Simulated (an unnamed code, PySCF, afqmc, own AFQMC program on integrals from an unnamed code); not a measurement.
# Timings for Si2H5: PBE, MP2 and more

Si2H5 (SMILES [SiH2][SiH3]) has 7 atoms, and is taken here as neutral and with spin multiplicity 2. A geometry optimisation at the MP2/def2-TZVPP level (154 basis functions) finished in 23 s in the unnamed code, on 4 threads of an Intel Xeon Platinum 8375C (Ice Lake).

Neighbour distances: Si–Si 2.32 Å, Si–H 1.49 Å. Single points, computed with the unnamed code. Settings: STO-3G (23 functions); unrestricted. Each run used 1 thread of an Arm Neoverse V1.

| Method | Energy (hartree) | Correlation energy (hartree) | Wall time | Notes |
| --- | --- | --- | --- | --- |
| BLYP | −575.11673 | – | 2.6 s |  |
| PBE | −574.86331 | – | 2.5 s |  |
| r²SCAN | −575.15398 | – | 6.9 s |  |
| HF | −574.05846 | – | 0.18 s |  |
| B3LYP | −575.21375 | – | 2.9 s |  |
| PBE0 | −574.95980 | – | 2.7 s |  |
| ωB97M-V | −575.22836 | – | 35 s |  |
| B2PLYP | −574.89789 | – | 2.8 s | 10 frozen orbitals |
| MP2 | −574.13002 | −0.07156 | 0.18 s | 10 frozen orbitals |
| RPA@PBE | −574.22027 | −0.17621 | 2.9 s | 10 frozen orbitals |
| CCSD(T) | −574.16652 | −0.10806 | 0.28 s | 10 frozen orbitals |
| CCSDT | −574.16690 | −0.10844 | 0.89 s | 10 frozen orbitals |
| CCSDT(Q) | −574.16693 | −0.10847 | 1.1 s | 10 frozen orbitals |
| CCSDTQ | −574.16694 | −0.10848 | 35 s | 10 frozen orbitals |
| full CI | −574.16693 | – | 26 s | 10 frozen orbitals |

No ratio to PBE is drawn for the higher levels, because of different settings or searches for a lower state. CCSDTQ lies 0.42 millihartree below CCSD(T).

Another geometry was used too. Neighbour distances: Si–Si 2.33 Å, Si–H 1.49 to 1.50 Å. Single point, run with afqmc (an in-house AFQMC program). Settings: def2-SVP (61 functions); unrestricted; 13 correlated electrons; integrals made beforehand. AFQMC/HF (phaseless, with the HF trial state; statistical error 0.63 millihartree) result: energy −580.78710 hartree.

Neighbour distances at the start: Si–Si 2.25 Å, Si–H 1.49 to 1.52 Å. Geometry optimisations, run with the unnamed code. Settings: unrestricted. Each one ran with 4 threads of an Intel Xeon Platinum 8375C (Ice Lake).

| Method | Basis | Energy (hartree) | Correlation energy (hartree) | Dipole (D) | Wall time | Notes |
| --- | --- | --- | --- | --- | --- | --- |
| PBE | def2-TZVPP (154 functions) | −581.63407 | – | 0.05 | 9.6 s |  |
| r²SCAN | def2-TZVPP (154 functions) | −581.89043 | – | 0.04 | 14 s |  |
| PBE0 | def2-TZVPP (154 functions) | −581.69677 | – | 0.04 | 12 s |  |
| MP2 | def2-TZVPP (154 functions) | −580.98760 | −0.23872 | – | 23 s | 10 frozen orbitals |
| CCSD(T) | cc-pV(T+d)Z | −581.05308 | −0.29370 | – | 9.2 min | 10 frozen orbitals; no search from other starts |

No ratio to PBE/def2-TZVPP is drawn for the higher levels, because of different settings or possibly different numbers of steps.

Neighbour distances: Si–Si 2.32 Å, Si–H 1.49 Å. Single points, run with PySCF 2.14.0. Settings: STO-3G (23 functions); unrestricted. Each run used 1 thread of an Arm Neoverse V1.

| Method | Energy (hartree) | Correlation energy (hartree) | Dipole (D) | Notes |
| --- | --- | --- | --- | --- |
| PBE | −574.86331 | – | 0.25 |  |
| r²SCAN | −575.15399 | – | 0.33 |  |
| B3LYP | −575.21375 | – | 0.30 |  |
| B2PLYP | −574.89789 | – | – | 10 frozen orbitals |
| MP2 | −574.13002 | −0.07156 | – | 10 frozen orbitals |
| CISD | −574.15947 | −0.10101 | – | 10 frozen orbitals |
| CCSD(T) | −574.16652 | −0.10806 | – | 10 frozen orbitals |
| CCSDT | −574.16690 | −0.10844 | – | 10 frozen orbitals |

CCSDT lies 0.38 millihartree below CCSD(T).

The MP2/def2-TZVPP run was launched with `dft run input.yaml --threads 4 --pin off --max-ram 14336MiB --backend cpu --events-out ev --progress --plain --runs-dir out`.

Times are wall-clock times, each measured once on a host shared with other jobs, which makes it rough. The unnamed code was a development build of December 2026, and later builds may differ in speed. Unless noted, its times include a search for a lower state from other starts. The results hold for the settings shown, and need not be converged.
